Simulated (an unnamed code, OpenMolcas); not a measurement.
# How long does CCSD(T) take for Si2H6O?

Si2H6O has 9 atoms, and is taken here with a charge of +1 and with spin multiplicity 2. A run at the CCSD(T)/def2-QZVPP level (377 basis functions) needed 44 s in the unnamed code, on one NVIDIA H100 GPU and 2 threads of an AMD EPYC 7R13 (Zen 3).

Neighbour distances: Si–Si 2.35 Å, Si–O 1.65 Å, Si–H 1.48 to 1.49 Å, O–H 0.96 Å. Single points, computed with the unnamed code. Settings: unrestricted.

| Method | Basis | Energy (hartree) | Correlation energy (hartree) | Wall time | Hardware | Notes |
| --- | --- | --- | --- | --- | --- | --- |
| PBE-D4 | def2-TZVPP (199 functions) | −657.15654 | – | 5.5 s | 2 threads, AMD EPYC 7R13 (Zen 3) |  |
| r²SCAN-D4 | def2-TZVPP (199 functions) | −657.44735 | – | 9.0 s | 2 threads, AMD EPYC 7R13 (Zen 3) |  |
| HF | def2-SVPD (119 functions) | −655.66391 | – | 9.0 s | 1 thread, Arm Neoverse V1 |  |
| B3LYP-D4 | def2-TZVPP (199 functions) | −657.59326 | – | 6.0 s | 2 threads, AMD EPYC 7R13 (Zen 3) |  |
| PBE0-D4 | def2-TZVPP (199 functions) | −657.20889 | – | 6.5 s | 2 threads, AMD EPYC 7R13 (Zen 3) |  |
| ωB97M-V | def2-TZVPP (199 functions) | −657.44538 | – | 15 s | 2 threads, AMD EPYC 7R13 (Zen 3) |  |
| B2PLYP | def2-TZVPP (199 functions) | −657.23726 | – | 12 s | 2 threads, AMD EPYC 7R13 (Zen 3) | 11 frozen orbitals |
| MP2 | STO-3G (29 functions) | −648.41859 | −0.10593 | 0.41 s | 2 threads, AMD EPYC 7R13 (Zen 3) | 11 frozen orbitals |
| CCSD(T) | def2-TZVPP (199 functions) | −656.50236 | −0.53902 | 6.5 s | 1 × NVIDIA H100 + 2 threads, AMD EPYC 7R13 (Zen 3) | 11 frozen orbitals |
| CCSD(T) | def2-QZVPP (377 functions) | −656.55725 | −0.57123 | 44 s | 1 × NVIDIA H100 + 2 threads, AMD EPYC 7R13 (Zen 3) | 11 frozen orbitals |

No ratio to PBE-D4/def2-TZVPP is drawn for the higher levels, because of different hardware or settings or searches for a lower state.

The geometry is the same as above. Single points, computed with OpenMolcas 26.06. Settings: def2-SVPD (119 functions); unrestricted. Each run used 1 thread of an AMD EPYC 7R43 (Zen 3).

| Method | Energy (hartree) |
| --- | --- |
| PBE | −656.85710 |
| r²SCAN | −657.15171 |
| HF | −655.66391 |
| PBE0 | −656.91156 |

The CCSD(T)/def2-QZVPP run was launched with `dft run in.yaml --threads 2 --pin off --events-out ev --progress --plain --max-ram 22528MiB --backend cuda --devices 0, --max-vram 18GiB`.

Each time is the wall time of a single run on a host shared with other jobs, which makes it rough. Other jobs may have used the GPU too. The times of the unnamed code are those of a development build of December 2026. Unless noted, its times include a search for a lower state from other starts. The results hold for the settings shown, and need not be converged.
